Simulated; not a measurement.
# C5H3NOSe at 3 levels of theory: results, times and hardware

C5H3NOSe (SMILES N#Cc1cc(O)c[se]1) has 11 atoms, and is taken here as neutral and with spin multiplicity 1. A run at the CCSD(T)/def2-SVP level (145 basis functions) finished in 1.8 min, on 2 threads of an Intel Xeon at 2.5 GHz (Skylake/Cascade Lake).

Neighbour distances include: C–Se 1.84 to 1.87 Å, C–O 1.35 Å, C–N 1.16 Å, C–C 1.37 to 1.43 Å. Single points, computed with an electronic-structure code. Hardware for each run: 2 threads of an Intel Xeon at 2.5 GHz (Skylake/Cascade Lake).

| Method | Basis | Energy (hartree) | Correlation energy (hartree) | Wall time | Notes |
| --- | --- | --- | --- | --- | --- |
| MP2 | def2-TZVPP (307 functions) | −2721.79154 | −1.47338 | 45 s | 16 frozen orbitals |
| CCSD(T) | def2-SVP (145 functions) | −2720.93347 | −1.28528 | 1.8 min | 16 frozen orbitals |

No cost ratio is given, since the runs differ in settings.

Another geometry was used too. Neighbour distances include: C–Se 1.85 to 1.87 Å, C–O 1.36 Å, C–N 1.15 Å, C–C 1.37 to 1.41 Å. Single point, run with an electronic-structure code. Settings: def2-SVP (145 functions); no search from other starts. r²SCAN-D4 took 6.0 s on 2 threads of an Intel Xeon at 2.5 GHz (Skylake/Cascade Lake). Result: energy −2723.11148 hartree, HOMO–LUMO gap 3.37 eV.

The CCSD(T)/def2-SVP run was launched with `dft run input.yaml --threads 2 --pin off --max-ram 5220MiB --events-out events.jsonl --progress --plain --runs-dir runs`.

Each time is the wall time of a single run on a shared host, where other jobs can slow it. The program was a development build of December 2026, and later builds may differ in speed. Unless noted, its times include a search for a lower state from other starts. Results belong to these settings; their convergence is not shown here.
